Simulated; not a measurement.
# Zr3Se4 at 3 levels of theory: results, times and hardware

The system is a crystal of composition Zr3Se4. A run at the r²SCAN level (7 atoms, 4×4×8 k mesh) needed 53 s, on 2 threads of an Arm Neoverse V1.

Cell: 7 atoms, space group Cmmm, edges of 6.651, 6.651 and 3.765 Å, angles of 90°, 90° and 107.3°, 22.72 Å³ per atom. Single points with forces and stress, computed with an electronic-structure code. Settings: no spin polarisation.

| Method | Basis | k mesh | Gap (eV) | Pressure (GPa) | Largest force (eV/Å) | Wall time | Hardware | Notes |
| --- | --- | --- | --- | --- | --- | --- | --- | --- |
| LDA | PAW, 600 eV | 5×5×9 | none | −7.1 | 0.352 | 8.0 s | 4 threads, Intel Xeon 6975P-C (Granite Rapids) |  |
| PBE | PAW, 420 eV | 6×6×10 | none | −1.1 | 0.084 | 4.6 min | 2 threads, Intel Xeon Platinum 8259CL (Cascade Lake) | also analysis of states |
| r²SCAN | PAW, 500 eV | 4×4×8 | none | −1.7 | 0.274 | 53 s | 2 threads, Arm Neoverse V1 | also Bader charges and fields on a grid |

No ratio to PBE is drawn for r²SCAN, since the runs differ in hardware and settings.

The r²SCAN run was launched with `dft run input.yaml --threads 2 --pin off --max-ram 4096MiB --backend cpu --events-out ev --progress --plain --runs-dir out`.

Each time is the wall time of a single run on a host shared with other jobs, which makes it rough. The times of the program are those of a development build of December 2026. The results hold for the settings shown, and need not be converged.
